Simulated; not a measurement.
# Be4Te5: results and run times by method

Be4Te5 has 9 atoms, and is taken here as neutral and with spin multiplicity 1. A run at the RPA@PBE/def2-TZVP level (326 basis functions) finished in 42 s, on 4 threads of an Arm Neoverse V2, building on an earlier run. Every run below took under a minute.

Neighbour distances: Te–Te 3.09 Å, Be–Te 2.25 to 2.57 Å. Single points, run with an electronic-structure code. Settings: no search from other starts. Each one ran with 4 threads of an Arm Neoverse V2.

| Method | Basis | Energy (hartree) | Correlation energy (hartree) | HOMO–LUMO gap (eV) | Dipole (D) | Wall time | Notes |
| --- | --- | --- | --- | --- | --- | --- | --- |
| BLYP-D4 | def2-TZVP (326 functions) | −1399.21445 | – | 1.70 | – | 10 s | core potential; started from an earlier run |
| PBE-D4 | def2-TZVP (326 functions) | −1399.35899 | – | 1.75 | 2.36 | 12 s | core potential; started from an earlier run; also forces |
| r²SCAN-D4 | def2-TZVP (326 functions) | −1399.98309 | – | 1.96 | – | 19 s | core potential; started from an earlier run |
| HF | STO-3G (155 functions) | −32793.93100 | – | 6.80 | – | 6.5 s |  |
| B3LYP-D4 | def2-TZVP (326 functions) | −1399.95783 | – | 2.78 | – | 20 s | core potential; started from an earlier run |
| PBE0-D4 | def2-TZVP (326 functions) | −1399.46647 | – | 3.12 | – | 23 s | core potential; started from an earlier run |
| r²SCAN0-D4 | def2-TZVP (326 functions) | −1399.84641 | – | 3.25 | – | 30 s | core potential; started from an earlier run |
| MP2 | def2-TZVP (326 functions) | −1396.51146 | −2.62968 | – | – | 29 s | 20 frozen orbitals; core potential; started from an earlier run |
| RPA@PBE | def2-TZVP (326 functions) | −1397.19932 | −3.40603 | – | – | 42 s | 20 frozen orbitals; core potential; started from an earlier run |

No ratio to PBE-D4/def2-TZVP is drawn for the higher levels, since the runs differ in settings.

The RPA@PBE/def2-TZVP run was launched with `dft run in.yaml --threads 4 --pin off --events-out ev --progress --plain --max-ram 4787MiB`.

Each time is the wall time of a single run on a shared host, where other jobs can slow it. The program was a development build of December 2026, and later builds may differ in speed. Results belong to these settings; their convergence is not shown here.
